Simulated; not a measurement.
How long does full CI take for P2H?

P2H has 3 atoms, and is taken here with a charge of +1 and with spin multiplicity 3, which need not be its ground state. A run at the full CI/6-31G level (28 basis functions) took 27 s, on one NVIDIA H100 GPU and 2 threads of an AMD EPYC 7R13 (Zen 3). Every run below took under a minute.

Neighbour distances: P–P 1.99 Å, P–H 1.43 Å. Single points, run with an electronic-structure code. Settings: 6-31G (28 functions).

Method    Energy (hartree)  Correlation energy (hartree)  Wall time  Hardware                                            Notes
PBE       −682.47065        –                             2.5 s      1 thread, AMD EPYC 7R13 (Zen 3)                     unrestricted
B97M-V    −682.60584        –                             15 s       1 thread, AMD EPYC 7R13 (Zen 3)                     unrestricted
r²SCAN    −682.72835        –                             5.5 s      1 thread, AMD EPYC 7R13 (Zen 3)                     unrestricted
HF        −681.57224        –                             0.92 s     1 thread, AMD EPYC 7R13 (Zen 3)                     unrestricted
B3LYP     −682.81537        –                             3.2 s      1 thread, AMD EPYC 7R13 (Zen 3)                     unrestricted
PBE0      −682.51683        –                             2.3 s      1 thread, AMD EPYC 7R13 (Zen 3)                     unrestricted
ωB97M-V   −682.73089        –                             9.5 s      1 thread, AMD EPYC 7R13 (Zen 3)                     unrestricted
B2PLYP    −682.47779        –                             2.3 s      1 thread, AMD EPYC 7R13 (Zen 3)                     10 frozen orbitals; unrestricted
RPA@PBE   −681.73775        −0.19961                      4.4 s      1 thread, AMD EPYC 7R13 (Zen 3)                     10 frozen orbitals; unrestricted
CCSD(T)   −681.68442        −0.11218                      4.6 s      1 thread, AMD EPYC 7R13 (Zen 3)                     10 frozen orbitals; unrestricted
CCSDT(Q)  −681.68671        −0.11446                      9.5 s      1 thread, AMD EPYC 7R13 (Zen 3)                     10 frozen orbitals; unrestricted
CCSDTQ    −681.68693        −0.11468                      34 s       1 × NVIDIA H100 + 2 threads, AMD EPYC 7R13 (Zen 3)  10 frozen orbitals; unrestricted
full CI   −681.68699        –                             27 s       1 × NVIDIA H100 + 2 threads, AMD EPYC 7R13 (Zen 3)  10 frozen orbitals; restricted open-shell

No ratio to PBE is drawn for the higher levels, because of different hardware or settings or searches for a lower state. ⟨S²⟩ of the unrestricted determinant reaches 2.64, against 2.00 for a pure spin state. CCSDTQ lies 2.51 millihartree below CCSD(T). The T1 diagnostic reaches 0.099, so coupled cluster is less dependable here than usual.

The full CI run was launched with:
    dft run in.yaml --threads 2 --pin off --events-out ev --progress --plain --max-ram 24576MiB --backend cuda --devices 0, --max-vram 18GiB

Each time is the wall time of a single run on a shared host, where other jobs can slow it. Other jobs may have used the GPU too. The program was a development build of December 2026, and later builds may differ in speed. Unless noted, its times include a search for a lower state from other starts. Results belong to these settings; their convergence is not shown here.
